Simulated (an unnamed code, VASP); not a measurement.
Eu: results and run times by method

The system is a periodic cell of composition Eu. A run at the HSE06 level (1 atom, 1×1×1 k mesh) finished in 31 s in the unnamed code, on 4 threads of an Arm Neoverse V1.

Cell: 1 atom, edges of 14.000, 14.400 and 14.800 Å, angles of 90°. Single points, computed with the unnamed code. Settings: a 1×1×1 k mesh; spin-polarised; symmetry off.

Method  Basis                      Gap (eV)  Net moment (μB)  Wall time  Hardware                                                Notes
LDA     PAW (another set), 420 eV  1.64      7.00             11 s       4 threads, Arm Neoverse V1                              also fields on a grid
PBE     PAW (another set), 420 eV  1.66      7.00             16 s       4 threads, Arm Neoverse V1
r²SCAN  PAW (another set), 500 eV  1.74      7.00             10 min     4 threads, Intel Xeon Platinum 8488C (Sapphire Rapids)  also fields on a grid
HSE06   PAW (another set), 420 eV  2.36      7.00             31 s       4 threads, Arm Neoverse V1                              also fields on a grid
PBE0    PAW (another set), 420 eV  3.09      7.00             28 s       4 threads, Arm Neoverse V1                              also fields on a grid

No ratio to PBE is drawn for r²SCAN, HSE06 or PBE0, since the runs differ in hardware or settings. From PBE to HSE06 the gap goes from 1.66 to 2.36 eV.

The cell is the same as above. Single points with populations, run with VASP 6.6.1. Settings: a 1×1×1 k mesh; spin-polarised; symmetry off. Each one ran with 1 MPI rank on an AMD EPYC (Zen 5).

Method  Basis             Gap (eV)  Net moment (μB)  Notes
PBEsol  PAW (Eu), 520 eV  1.66      7.00             also fields on a grid
r²SCAN  PAW (Eu), 800 eV  1.74      7.00
HSE06   PAW (Eu), 520 eV  2.37      7.00             also fields on a grid

From PBEsol to HSE06 the gap goes from 1.66 to 2.37 eV.

The HSE06 (unnamed code) run was launched with:
    dft run input.yaml --threads 4 --pin off --max-ram 10240MiB --backend cpu --events-out ev --progress --plain --runs-dir out

Times are wall-clock times, each measured once on a shared host, where other jobs can slow it. The unnamed code was a development build of December 2026, and later builds may differ in speed. With spin, its times can include a search for a lower state. Gaps lie between the cell's highest filled and lowest empty level on the k mesh. The results hold for the settings shown, and need not be converged.
